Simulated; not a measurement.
# The cost of calculations on Hf2SnC

The system is a crystal of composition Hf2SnC. A relaxation of cell and atoms at the r²SCAN level (8 atoms, 12×12×4 k mesh) finished in 7.3 min, on 1 thread of an Arm Neoverse V2. Every run below took under ten minutes.

Starting cell: 8 atoms, space group P6_3/mmc, edges of 3.327, 3.327 and 14.416 Å, angles of 90°, 90° and 120°, 17.27 Å³ per atom. Relaxations of cell and atoms, run with an electronic-structure code. Settings: no spin polarisation.

| Method | Basis | k mesh | Relaxed volume (Å³/atom) | Gap (eV) | Wall time | Hardware |
| --- | --- | --- | --- | --- | --- | --- |
| PBE | PAW, 420 eV | 12×12×4 | 17.56 | none | 3.6 min | 1 thread, Arm Neoverse V1 |
| PBEsol | PAW, 420 eV | 18×18×4 | 16.97 | none | 44 s | 4 threads, AMD EPYC 9R45 (Zen 5) |
| r²SCAN | PAW, 500 eV | 12×12×4 | 17.32 | none | 7.3 min | 1 thread, Arm Neoverse V2 |

No ratio to PBE is drawn for r²SCAN, since the runs differ in hardware and settings.

The r²SCAN run was launched with `dft run input.yaml --threads 1 --pin off --max-ram 2560MiB --backend cpu --events-out ev --progress --plain --runs-dir out`.

Times are wall-clock times, each measured once on a host shared with other jobs, which makes it rough. The times of the program are those of a development build of December 2026. The results hold for the settings shown, and need not be converged.
